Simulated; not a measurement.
# Timings for CaRh2Sn: PBE and r²SCAN

The system is a crystal of composition CaRh2Sn. A relaxation of cell and atoms at the r²SCAN level (4 atoms, 12×12×12 k mesh) finished in 46 s, on 1 thread of an Intel Xeon Platinum 8581C (Emerald Rapids). Every run below took under a minute.

Starting cell: 4 atoms, space group Fm-3m, edges of 4.631 Å, angles of 60°, 17.55 Å³ per atom. Relaxations of cell and atoms, computed with an electronic-structure code. Settings: a 12×12×12 k mesh; no spin polarisation.

| Method | Basis | Relaxed volume (Å³/atom) | Gap (eV) | Wall time | Hardware |
| --- | --- | --- | --- | --- | --- |
| PBE | PAW, 420 eV | 17.92 | none | 53 s | 1 thread, Arm Neoverse V2 |
| r²SCAN | PAW, 500 eV | 17.46 | none | 46 s | 1 thread, Intel Xeon Platinum 8581C (Emerald Rapids) |

No cost ratio is given, since the runs differ in hardware and settings.

The r²SCAN run was launched with `dft run input.yaml --threads 1 --pin off --max-ram 2560MiB --backend cpu --events-out ev --progress --plain --runs-dir out`.

Each time is the wall time of a single run on a shared host, where other jobs can slow it. The program was a development build of December 2026, and later builds may differ in speed. The results hold for the settings shown, and need not be converged.
